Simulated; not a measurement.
# The cost of calculations on Hf8CuO16

The system is a supercell of composition Hf8CuO16 with a charge of +1 per cell. A run at the HSE06 level (25 atoms, 1×1×1 shifted k mesh) took 11 s, on one NVIDIA H100 GPU and 2 threads of an AMD EPYC 7R13 (Zen 3), building on an earlier run.

Cell: 25 atoms, edges of 7.192, 7.352 and 7.330 Å, angles of 58.7°, 60.8° and 60.5°, 10.95 Å³ per atom. Single points with forces, computed with an electronic-structure code. Settings: a 1×1×1 shifted k mesh; no spin polarisation. Hardware for each run: one NVIDIA H100 GPU and 2 threads of an AMD EPYC 7R13 (Zen 3).
- PBE (plane waves to 550 eV with PAW (an earlier set)): 1.8 s; gap 3.01 eV, largest force 0.010 eV/Å
- r²SCAN (plane waves to 500 eV with PAW (an earlier set)): 3.0 s; gap 3.32 eV, largest force 0.279 eV/Å
- HSE06 (plane waves to 420 eV with PAW (an earlier set); started from an earlier run; also populations and analysis of states): 11 s; gap 4.68 eV, largest force 0.227 eV/Å

No ratio to PBE is drawn for r²SCAN or HSE06, since the runs differ in settings. At one k point in this cell, the results of HSE06 may be off.

Each time is the wall time of a single run on a host shared with other jobs, which makes it rough. Other jobs may have used the GPU too. The program was a development build of December 2026, and later builds may differ in speed. Gaps lie between the cell's highest filled and lowest empty level on the k mesh. The 1×1×1 mesh is coarse, and a denser one would cost more. Results belong to these settings; their convergence is not shown here.
